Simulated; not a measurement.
# What PBE and PBE0 cost for Pb2O6

Pb2O6 has 8 atoms, and is taken here with a charge of −1 and with spin multiplicity 2. A run at the PBE0-D4/def2-TZVPD level (352 basis functions) finished in 33 s, on 4 threads of an Arm Neoverse V2. Every run below took under five minutes.

Neighbour distances: Pb–Pb 3.46 Å, Pb–O 2.29 to 2.45 Å, O–O 1.31 to 1.54 Å. Single points, computed with an electronic-structure code. Settings: def2-TZVPD (352 functions); unrestricted; no search from other starts; core potential. Hardware for each run: 4 threads of an Arm Neoverse V2.

| Method | Energy (hartree) | Wall time | Notes |
| --- | --- | --- | --- |
| PBE-D4 | −836.77569 | 16 s | started from an earlier run |
| r²SCAN-D4 | −837.08879 | 77 s | started from an earlier run |
| PBE0-D4 | −836.61804 | 33 s |  |

No ratio to PBE-D4 is drawn for r²SCAN-D4 or PBE0-D4, because of different settings or a start from an earlier run. The highest filled level lies above zero in at least one run, where the extra charge is then held only by the finite basis.

The PBE0-D4 run was launched with `dft run in.yaml --threads 4 --pin off --events-out ev --progress --plain --max-ram 4787MiB`.

Times are wall-clock times, each measured once on a shared host, where other jobs can slow it. The program was a development build of December 2026, and later builds may differ in speed. Results belong to these settings; their convergence is not shown here.
